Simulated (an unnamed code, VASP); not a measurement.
# AlB3Sb4 at 4 levels of theory: results, times and hardware

The system is a crystal of composition AlB3Sb4. A run at the HSE06 level (8 atoms, 4×4×2 k mesh) took 7.8 min in the unnamed code, on 4 threads of an Intel Xeon at 2.5 GHz (Skylake/Cascade Lake).

Cell: 8 atoms, space group Cm, edges of 6.732, 6.732 and 6.777 Å, angles of 99.3°, 99.3° and 33.3°, 20.78 Å³ per atom. Single points with forces, stress and bands on a path, run with the unnamed code. Settings: no spin polarisation. Each one ran with 4 threads of an Intel Xeon at 2.5 GHz (Skylake/Cascade Lake).

| Method | Basis | k mesh | Gap (eV) | Pressure (GPa) | Largest force (eV/Å) | Wall time | Notes |
| --- | --- | --- | --- | --- | --- | --- | --- |
| PBE | PAW, 420 eV | 8×8×4 | 0.16 | 1.2 | 0.114 | 50 s | also fields on a grid |
| r²SCAN | PAW, 500 eV | 8×8×4 | 0.29 | 0.0 | 0.006 | 67 s |  |
| HSE06 | PAW, 420 eV | 4×4×2 | 0.69 | −1.1 | 0.118 | 7.8 min |  |
| PBE0 | PAW, 420 eV | 4×4×2 | 1.35 | −1.2 | 0.114 | 9.2 min |  |

No ratio to PBE is drawn for r²SCAN, HSE06 or PBE0, since the runs differ in settings.

The cell is the same as above. Single points with forces and stress, computed with VASP 6.6.1. Settings: no spin polarisation.

| Method | Basis | k mesh | Gap (eV) | Pressure (GPa) | Largest force (eV/Å) |
| --- | --- | --- | --- | --- | --- |
| PBE | PAW (Al, B, Sb), 500 eV | 8×8×4 | 0.15 | 1.5 | 0.109 |
| r²SCAN | PAW (Al, B, Sb), 550 eV | 8×8×4 | 0.28 | 0.4 | 0.028 |
| PBE0 | PAW (Al, B, Sb), 420 eV | 4×4×2 | 1.42 | −1.9 | 0.093 |

Starting cell: 8 atoms, space group Cm, edges of 6.762, 6.762 and 6.809 Å, angles of 99.3°, 99.3° and 33.3°, 21.07 Å³ per atom. Relaxation of cell and atoms, run with the unnamed code. Further output: fields on a grid. Settings: plane waves to 500 eV with PAW; a 6×6×4 k mesh; no spin polarisation. r²SCAN took 3.0 min on 4 threads of an Intel Xeon at 2.5 GHz (Skylake/Cascade Lake). Result: relaxed volume 20.78 Å³/atom, gap 0.29 eV.

The HSE06 run was launched with `dft run input.yaml --threads 4 --pin off --max-ram 6451MiB --backend cpu --events-out ev --progress --plain --runs-dir out`.

Times are wall-clock times, each measured once on a shared host, where other jobs can slow it. The unnamed code was a development build of December 2026, and later builds may differ in speed. Gaps are read on the k mesh, which can miss the band edges. The results hold for the settings shown, and need not be converged.
